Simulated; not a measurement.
# How long does r²SCAN take for HgZn5O6?

The system is a crystal of composition HgZn5O6. A relaxation of cell and atoms at the r²SCAN level (12 atoms, 8×6×6 k mesh) took 5.6 min, on 2 threads of an AMD EPYC 7R43 (Zen 3).

Starting cell: 12 atoms, space group P31m, edges of 5.214, 5.785 and 5.785 Å, angles of 120°, 90° and 90°, 12.59 Å³ per atom. Relaxation of cell and atoms, computed with an electronic-structure code. Settings: plane waves to 500 eV with PAW; an 8×6×6 k mesh; no spin polarisation. r²SCAN took 5.6 min on 2 threads of an AMD EPYC 7R43 (Zen 3). Result: relaxed volume 12.62 Å³/atom, gap 0.37 eV.

Starting cell: 12 atoms, space group P31m, edges of 5.389, 5.832 and 5.832 Å, angles of 120°, 90° and 90°, 13.23 Å³ per atom. Relaxation of cell and atoms, computed with an electronic-structure code. Settings: plane waves to 420 eV with PAW; a 6×6×6 k mesh; no spin polarisation. PBE took 2.7 min on 2 threads of an Arm Neoverse V1. Result: relaxed volume 13.17 Å³/atom, no gap.

The r²SCAN run was launched with `dft run input.yaml --threads 2 --pin off --max-ram 5120MiB --backend cpu --events-out ev --progress --plain --runs-dir out`.

Each time is the wall time of a single run on a host shared with other jobs, which makes it rough. The program was a development build of December 2026, and later builds may differ in speed. Gaps are read on the k mesh, which can miss the band edges. The results hold for the settings shown, and need not be converged.
